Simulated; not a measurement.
# What HF and r²SCAN cost for C5H5BN2

C5H5BN2 (SMILES N#CC1=CC=C(N)B1) has 13 atoms, and is taken here as neutral and with spin multiplicity 1. A run at the r²SCAN-D4/def2-SVP level (137 basis functions) took 2.8 s, on 2 threads of an Arm Neoverse V2. Every run below took under ten seconds.

Neighbour distances include: C–N 1.15 to 1.35 Å, C–C 1.36 to 1.43 Å, B–C 1.53 to 1.62 Å, N–H 1.00 to 1.01 Å. Single points, run with an electronic-structure code. Each one ran with 2 threads of an Arm Neoverse V2.
- r²SCAN-D4 (def2-SVP, 137 functions; no search from other starts): 2.8 s; energy −327.39817 hartree, HOMO–LUMO gap 1.06 eV
- HF (STO-3G, 45 functions): 0.24 s; energy −321.69211 hartree

No cost ratio is given, since the runs differ in settings.

The r²SCAN-D4/def2-SVP run was launched with `dft run input.yaml --threads 2 --pin off --max-ram 5220MiB --events-out events.jsonl --progress --plain --runs-dir runs`.

Each time is the wall time of a single run on a host shared with other jobs, which makes it rough. The times of the program are those of a development build of December 2026. Unless noted, its times include a search for a lower state from other starts. Results belong to these settings; their convergence is not shown here.
